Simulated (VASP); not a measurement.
# The cost of calculations on Ca3Lu

The system is a crystal of composition Ca3Lu. A run at the r²SCAN level (4 atoms, 5×5×5 k mesh) finished in 5.0 min in VASP, with 1 MPI rank on an AMD EPYC (Zen 5).

Starting cell: 4 atoms, space group Pm-3m, edges of 5.360 Å, angles of 90°, 38.50 Å³ per atom. Relaxations of cell and atoms, computed with VASP 6.6.1. Settings: plane waves to 600 eV with PAW (Ca_sv, Lu); no spin polarisation. Each run used 1 MPI rank on an Intel Xeon.
- LDA (5×5×5 mesh): 6.0 min; relaxed volume 34.67 Å³/atom, no gap
- PBEsol (9×9×9 mesh): 9.9 min; relaxed volume 36.83 Å³/atom, no gap

No cost ratio is given, since the runs differ in settings.

Another cell: 4 atoms, space group Fm-3m, edges of 5.991 Å, angles of 60°, 38.02 Å³ per atom. Single point, computed with VASP 6.6.1. Settings: plane waves to 660 eV with PAW (Ca_sv, Lu); a 5×5×5 k mesh; no spin polarisation. r²SCAN took 5.0 min with 1 MPI rank on an AMD EPYC (Zen 5). Result: no gap, pressure 0.1 GPa.

The time of r²SCAN includes a first step with PBE, which took 65 s.

Each step of the r²SCAN run was launched with `mpirun -np 1 vasp_std > vasp.out`.

Times are wall-clock times, each measured once on a shared host, where other jobs can slow it. Results belong to these settings; their convergence is not shown here.
